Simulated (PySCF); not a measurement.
The cost of calculations on C5H7NO

C5H7NO (SMILES CCc1ccno1) has 14 atoms, and is taken here as neutral and with spin multiplicity 1. An NMR calculation at the PBE0/pcSseg-1 level (154 basis functions) finished in 19 s in PySCF, on 1 thread of an Arm Neoverse V1. Every run below took under a minute.

Neighbour distances include: N–O 1.35 Å, C–O 1.34 Å, C–N 1.30 Å, C–C 1.37 to 1.53 Å. NMR calculations, computed with PySCF 2.14.0 (with in-house routines). Settings: density fitting. Hardware for each run: 1 thread of an Arm Neoverse V1.

Method   Basis                     Mean C shielding (ppm)  Mean H shielding (ppm)  HOMO–LUMO gap (eV)  Wall time  Notes
HCTH407  IGLO-II (196 functions)   93.1                    28.70                   5.09                31 s
PBE0     pcSseg-1 (154 functions)  89.4                    28.27                   7.15                19 s       also field gradients

No cost ratio is given, since the runs differ in settings.

Each time is the wall time of a single run on a shared host, where other jobs can slow it. Results belong to these settings; their convergence is not shown here.
